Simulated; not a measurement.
# What PBE and CCSD(T) cost for Cs4F3

Cs4F3 has 7 atoms, and is taken here as neutral and with spin multiplicity 2. A run at the CCSD(T)/def2-SVP level (138 basis functions) finished in 4.5 min, on 4 threads of an Arm Neoverse V2, building on an earlier run. Every run below took under five minutes.

Neighbour distances: Cs–Cs 4.67 to 4.93 Å, Cs–F 2.60 to 2.75 Å. Single points, computed with an electronic-structure code. Settings: unrestricted; no search from other starts; core potential; started from an earlier run. Each run used 4 threads of an Arm Neoverse V2.

| Method | Basis | Energy (hartree) | Correlation energy (hartree) | Dipole (D) | Wall time | Notes |
| --- | --- | --- | --- | --- | --- | --- |
| BLYP-D4 | def2-TZVP (209 functions) | −380.42437 | – | – | 9.0 s |  |
| PBE-D4 | def2-TZVP (209 functions) | −380.31730 | – | 3.05 | 9.0 s | also forces |
| r²SCAN-D4 | def2-TZVP (209 functions) | −380.48731 | – | – | 16 s |  |
| HSE06-D4 | def2-TZVP (209 functions) | −380.25848 | – | – | 12 s |  |
| PBE0-D4 | def2-TZVP (209 functions) | −380.27675 | – | – | 12 s |  |
| ωB97X-V | def2-TZVP (209 functions) | −380.41536 | – | – | 43 s |  |
| MP2 | def2-TZVP (209 functions) | −379.36837 | −1.23537 | – | 6.0 s | 3 frozen orbitals |
| CCSD(T) | def2-SVP (138 functions) | −378.53939 | −0.79372 | – | 4.5 min | 3 frozen orbitals |

No ratio to PBE-D4/def2-TZVP is drawn for the higher levels, since the runs differ in settings.

The CCSD(T)/def2-SVP run was launched with `dft run in.yaml --threads 4 --pin off --events-out ev --progress --plain --max-ram 4787MiB`.

Times are wall-clock times, each measured once on a host shared with other jobs, which makes it rough. The program was a development build of December 2026, and later builds may differ in speed. Results belong to these settings; their convergence is not shown here.
